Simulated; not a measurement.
# Zr7CoO16 at 3 levels of theory: results, times and hardware

The system is a supercell of composition Zr7CoO16. A run at the r²SCAN level (24 atoms, 1×1×1 shifted k mesh) needed 15 s, on 8 threads of an Intel Xeon Platinum 8259CL (Cascade Lake). Every run below took under a minute.

Cell: 24 atoms, edges of 7.358 Å, angles of 121°, 121° and 88.2°, 11.55 Å³ per atom. Single points with forces, computed with an electronic-structure code. Settings: a 1×1×1 shifted k mesh; spin-polarised; total moment held. Each run used 8 threads of an Intel Xeon Platinum 8259CL (Cascade Lake).
- LDA (plane waves to 420 eV with PAW (an earlier set)): 5.7 s; gap 0.15 eV, net moment 1.00 μB
- PBE (plane waves to 550 eV with PAW (an earlier set)): 7.0 s; gap 0.44 eV, largest force 0.023 eV/Å, net moment 1.00 μB
- r²SCAN (plane waves to 500 eV with PAW (an earlier set)): 15 s; gap 1.11 eV, net moment 1.00 μB

No ratio to PBE is drawn for r²SCAN, since the runs differ in settings.

The r²SCAN run was launched with `dft run input.yaml --threads 8 --pin off --max-ram 18841MiB --backend cpu --events-out ev --progress --plain --runs-dir out`.

Times are wall-clock times, each measured once on a host shared with other jobs, which makes it rough. The program was a development build of December 2026, and later builds may differ in speed. With spin, its times can include a search for a lower state. Gaps lie between the cell's highest filled and lowest empty level on the k mesh. The 1×1×1 mesh is coarse, and a denser one would cost more. Some runs may not have reached the lowest state. The results hold for the settings shown, and need not be converged.
